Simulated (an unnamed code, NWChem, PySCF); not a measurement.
# CH8SSi2: results and run times by method

CH8SSi2 (SMILES C[SiH2]S[SiH3]) has 12 atoms, and is taken here as neutral and with spin multiplicity 1. A run at the CCSD(T)/def2-TZVPP level (269 basis functions) took 31 s in the unnamed code, on 4 threads of an AMD EPYC 9R45 (Zen 5).

Neighbour distances: Si–S 2.13 to 2.14 Å, Si–C 1.86 Å, Si–H 1.48 to 1.49 Å, C–H 1.09 Å. Single points, computed with the unnamed code. Each one ran with 4 threads of an AMD EPYC 9R45 (Zen 5).

| Method | Basis | Energy (hartree) | Correlation energy (hartree) | HOMO–LUMO gap (eV) | Dipole (D) | Wall time | Notes |
| --- | --- | --- | --- | --- | --- | --- | --- |
| BLYP-D4 | def2-TZVPP (269 functions) | −1020.17218 | – | 5.44 | – | 0.80 s |  |
| revPBE-D4 | def2-TZVPP (269 functions) | −1020.01846 | – | 5.52 | – | 0.80 s |  |
| B97M-V | def2-TZVPP (269 functions) | −1019.95417 | – | 6.07 | – | 2.8 s |  |
| r²SCAN-D4 | def2-TZVPP (269 functions) | −1020.09493 | – | 6.07 | 1.10 | 1.6 s | also forces |
| HSE06-D4 | def2-TZVPP (269 functions) | −1019.74645 | – | 6.70 | – | 1.4 s |  |
| PBE0-D4 | def2-TZVPP (269 functions) | −1019.77089 | – | 7.47 | – | 1.2 s |  |
| r²SCANh-D4 | def2-TZVPP (269 functions) | −1020.08983 | – | 6.79 | – | 1.8 s |  |
| B2PLYP | def2-TZVPP (269 functions) | −1019.78490 | – | – | – | 2.0 s | 16 frozen orbitals |
| MP2 | def2-QZVPP (507 functions) | −1018.72422 | −0.65803 | – | – | 7.5 s | 16 frozen orbitals |
| RPA@PBE | def2-TZVPP (269 functions) | −1019.09823 | −1.12029 | – | – | 1.6 s | 16 frozen orbitals |
| CCSD(T) | def2-TZVPP (269 functions) | −1018.73983 | −0.70501 | – | – | 31 s | 16 frozen orbitals |

On like hardware and at like settings, B2PLYP/def2-TZVPP took about 0.73 times as long as B97M-V/def2-TZVPP, RPA@PBE/def2-TZVPP about 0.58 times and CCSD(T)/def2-TZVPP about 11 times. A ratio under one can come from fewer iterations or a quieter host. No ratio to B97M-V/def2-TZVPP is drawn for MP2/def2-QZVPP, since the runs differ in settings.

Another geometry was used too. Neighbour distances: Si–S 2.15 to 2.16 Å, Si–C 1.87 Å, Si–H 1.49 to 1.50 Å, C–H 1.10 Å. NMR calculation, computed with PySCF 2.14.0 (with in-house routines). Settings: pcSseg-2 (277 functions); density fitting; PBE0. Result: mean C shielding 187.4 ppm, mean H shielding 28.09 ppm, HOMO–LUMO gap 7.35 eV.

Neighbour distances: Si–S 2.13 to 2.14 Å, Si–C 1.86 Å, Si–H 1.48 to 1.49 Å, C–H 1.09 Å. Single points with forces, computed with NWChem 7.3.0. Hardware for each run: 1 thread of an AMD EPYC 9R45 (Zen 5).

| Method | Basis | Energy (hartree) | HOMO–LUMO gap (eV) | Dipole (D) | Notes |
| --- | --- | --- | --- | --- | --- |
| PBE | aug-cc-pVDZ (176 functions) | −1019.60086 | 5.26 | 1.11 |  |
| B3LYP | 6-31G* (88 functions) | −1020.15187 | 6.99 | 1.38 | Cartesian functions |

The CCSD(T)/def2-TZVPP run was launched with `dft run in.yaml --threads 4 --pin off --events-out ev --progress --plain --max-ram 10444MiB`.

Times are wall-clock times, each measured once on a host shared with other jobs, which makes it rough. The times of the unnamed code are those of a development build of December 2026. Unless noted, its times include a search for a lower state from other starts. Results belong to these settings; their convergence is not shown here.
